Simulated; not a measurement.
# Timings for KF2: PBE, CCSD(T) and more

KF2 has 3 atoms, and is taken here with a charge of −1 and with spin multiplicity 3, which need not be its ground state. A run at the CCSD(T)/def2-TZVPPD level (116 basis functions) finished in 11 s, on 4 threads of an Arm Neoverse V2, building on an earlier run.

Neighbour distances: K–F 2.40 Å. Single points, computed with an electronic-structure code. Settings: unrestricted; no search from other starts; started from an earlier run. Hardware for each run: 4 threads of an Arm Neoverse V2.

| Method | Basis | Energy (hartree) | Correlation energy (hartree) | Wall time | Notes |
| --- | --- | --- | --- | --- | --- |
| LDA | def2-TZVPD (116 functions) | −796.67064 | – | 1.1 s |  |
| PBE-D4 | def2-TZVPD (116 functions) | −799.28604 | – | 2.4 s |  |
| r²SCAN-D4 | def2-TZVPD (116 functions) | −799.55932 | – | 6.5 s |  |
| HF | def2-TZVPD (116 functions) | −798.07834 | – | 1.1 s |  |
| HSE06-D4 | def2-TZVPD (116 functions) | −799.28637 | – | 3.1 s |  |
| r²SCAN0-D4 | def2-TZVPD (116 functions) | −799.50831 | – | 6.0 s |  |
| ωB97M-V | def2-TZVPD (116 functions) | −799.55634 | – | 14 s |  |
| MP2 | def2-TZVPD (116 functions) | −798.72185 | −0.64348 | 1.1 s | 7 frozen orbitals |
| RPA@PBE | def2-TZVPD (116 functions) | −799.12030 | −1.14634 | 1.9 s | 7 frozen orbitals |
| CCSD(T) | def2-TZVPPD (116 functions) | −798.75680 | −0.67843 | 11 s | 7 frozen orbitals |

No ratio to PBE-D4/def2-TZVPD is drawn for the higher levels, because of different settings or a start from an earlier run. The highest filled level lies above zero in at least one run, where the extra charge is then held only by the finite basis.

The CCSD(T)/def2-TZVPPD run was launched with `dft run in.yaml --threads 4 --pin off --events-out ev --progress --plain --max-ram 3916MiB`.

Each time is the wall time of a single run on a shared host, where other jobs can slow it. The program was a development build of December 2026, and later builds may differ in speed. Results belong to these settings; their convergence is not shown here.
